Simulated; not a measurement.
# Li4Cl4: results and run times by method

Li4Cl4 has 8 atoms, and is taken here as neutral and with spin multiplicity 1. A run at the CCSD(T)/def2-SVP level (108 basis functions) took 4.7 s, on 4 threads of an Arm Neoverse V2, building on an earlier run. Every run below took under ten seconds.

Neighbour distances: Li–Cl 2.33 Å, Li–Li 2.88 Å. Single points, computed with an electronic-structure code. Settings: no search from other starts. Each one ran with 4 threads of an Arm Neoverse V2.

| Method | Basis | Energy (hartree) | Correlation energy (hartree) | HOMO–LUMO gap (eV) | Wall time | Notes |
| --- | --- | --- | --- | --- | --- | --- |
| PBE-D4 | def2-TZVP (204 functions) | −1870.60683 | – | 6.01 | 2.3 s | started from an earlier run; also forces |
| r²SCAN-D4 | def2-TZVP (204 functions) | −1871.32210 | – | 6.98 | 4.5 s | started from an earlier run |
| HF | STO-3G (56 functions) | −1848.35971 | – | 13.41 | 0.20 s |  |
| HSE06-D4 | def2-TZVP (204 functions) | −1870.74315 | – | 7.24 | 3.5 s | started from an earlier run |
| PBE0-D4 | def2-TZVP (204 functions) | −1870.77846 | – | 7.96 | 3.3 s | started from an earlier run |
| r²SCAN0-D4 | def2-TZVP (204 functions) | −1871.31108 | – | 8.57 | 5.5 s | started from an earlier run |
| B2PLYP | def2-TZVP (204 functions) | −1870.91345 | – | – | 4.9 s | 20 frozen orbitals; started from an earlier run |
| MP2 | def2-TZVP (204 functions) | −1869.30277 | −0.92715 | – | 1.9 s | 20 frozen orbitals; started from an earlier run |
| CCSD(T) | def2-SVP (108 functions) | −1868.40125 | −0.64075 | – | 4.7 s | 20 frozen orbitals; started from an earlier run |

No ratio to PBE-D4/def2-TZVP is drawn for the higher levels, since the runs differ in settings.

The CCSD(T)/def2-SVP run was launched with `dft run in.yaml --threads 4 --pin off --events-out ev --progress --plain --max-ram 4787MiB`.

Times are wall-clock times, each measured once on a shared host, where other jobs can slow it. The program was a development build of December 2026, and later builds may differ in speed. Results belong to these settings; their convergence is not shown here.
